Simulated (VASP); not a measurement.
# What PBEsol and r²SCAN cost for SrBiOF

The system is a crystal of composition SrBiOF. A run at the r²SCAN level (8 atoms, 9×9×3 k mesh) needed 19 min in VASP, with 1 MPI rank on an Intel Xeon (Emerald Rapids).

Cell: 8 atoms, space group P4/nmm, edges of 3.931, 3.931 and 14.094 Å, angles of 90°, 27.22 Å³ per atom. Single points with forces and stress, computed with VASP 6.6.1. Settings: no spin polarisation.

| Method | Basis | k mesh | Gap (eV) | Pressure (GPa) | Largest force (eV/Å) | Wall time | Hardware | Notes |
| --- | --- | --- | --- | --- | --- | --- | --- | --- |
| PBEsol | PAW (Bi_d, F, O, Sr_sv), 600 eV | 5×5×2 | none | −1.4 | 0.995 | 6.5 min | 1 MPI rank, Intel Xeon | symmetry off; also fields on a grid |
| r²SCAN | PAW (Bi_d, F, O, Sr_sv), 660 eV | 9×9×3 | none | −0.9 | 1.200 | 19 min | 1 MPI rank, Intel Xeon (Emerald Rapids) |  |

No ratio is drawn from the two times, since the runs differ in hardware and settings. The forces show that the atoms are well away from equilibrium. The time of r²SCAN includes a first step with PBE, which took 5.5 min.

Each step of the r²SCAN run was launched with `mpirun -np 1 vasp_std > vasp.out`.

Each time is the wall time of a single run on a shared host, where other jobs can slow it. Results belong to these settings; their convergence is not shown here.
